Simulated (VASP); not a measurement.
# What PBE and r²SCAN cost for Cr2FeS4

The system is a crystal of composition Cr2FeS4. A run at the r²SCAN level (14 atoms, 5×5×5 k mesh) needed 39 min in VASP, with 1 MPI rank on an Intel Xeon (Emerald Rapids).

Cell: 14 atoms, space group Fd-3m, edges of 7.054 Å, angles of 60°, 17.73 Å³ per atom. Single points with forces, stress and populations, computed with VASP 6.6.1. Settings: spin-polarised.

| Method | Basis | k mesh | Gap (eV) | Pressure (GPa) | Largest force (eV/Å) | Net moment (μB) | Wall time | Hardware | Notes |
| --- | --- | --- | --- | --- | --- | --- | --- | --- | --- |
| PBE+U | PAW (Cr_pv, Fe, S), 600 eV | 3×3×3 | none | 6.3 | 0.294 | 20.00 | 5.1 min | 1 MPI rank, Intel Xeon Platinum 8375C (Ice Lake) | U = 3.7 eV on Cr, 4 eV on Fe |
| PBEsol | PAW (Cr_pv, Fe, S), 600 eV | 5×5×5 | none | −5.6 | 0.388 | 0.00 | 25 min | 1 MPI rank, AMD EPYC (Zen 5) |  |
| r²SCAN | PAW (Cr_pv, Fe, S), 580 eV | 5×5×5 | none | 1.4 | 0.260 | 20.00 | 39 min | 1 MPI rank, Intel Xeon (Emerald Rapids) | also field gradients |

No ratio to PBE+U is drawn for r²SCAN, since the runs differ in hardware and settings. The time of r²SCAN includes a first step with PBE, which took 10 min.

Each step of the r²SCAN run was launched with `mpirun -np 1 vasp_std > vasp.out`.

Times are wall-clock times, each measured once on a host shared with other jobs, which makes it rough. Results belong to these settings; their convergence is not shown here.
